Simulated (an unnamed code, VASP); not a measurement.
# ZnSnSb2 at 2 levels of theory: results, times and hardware

The system is a crystal of composition ZnSnSb2. A run at the HSE06 level (8 atoms, 2×2×2 k mesh) needed 25 min in VASP, with 1 MPI rank on an Intel Xeon Platinum 8375C (Ice Lake).

Starting cell: 8 atoms, space group I-42d, edges of 7.711 Å, angles of 132°, 132° and 70.2°, 31.03 Å³ per atom. Relaxation of cell and atoms, computed with the unnamed code. Further output: fields on a grid. Settings: plane waves to 500 eV with PAW; a 6×6×6 k mesh; no spin polarisation; r²SCAN+rVV10 on 4 threads of an Intel Xeon Platinum 8259CL (Cascade Lake). Result: relaxed volume 31.06 Å³/atom, gap 0.25 eV.

Another cell: 8 atoms, space group I-42d, edges of 6.268, 6.268 and 7.677 Å, angles of 65.9°, 65.9° and 90°, 30.78 Å³ per atom. Single point with forces, stress and fields on a grid, computed with VASP 6.6.1. Settings: plane waves to 400 eV with PAW (Sb, Sn_d, Zn); a 2×2×2 k mesh; no spin polarisation. HSE06 took 25 min with 1 MPI rank on an Intel Xeon Platinum 8375C (Ice Lake). Result: gap 0.77 eV, pressure 1.3 GPa, largest force 0.483 eV/Å.

The time of HSE06 includes a first step with PBE, which took 51 s.

Each step of the HSE06 run was launched with `mpirun -np 1 vasp_std > vasp.out`.

Each time is the wall time of a single run on a shared host, where other jobs can slow it. The unnamed code was a development build of December 2026. Gaps are read on the k mesh, which can miss the band edges. Results belong to these settings; their convergence is not shown here.
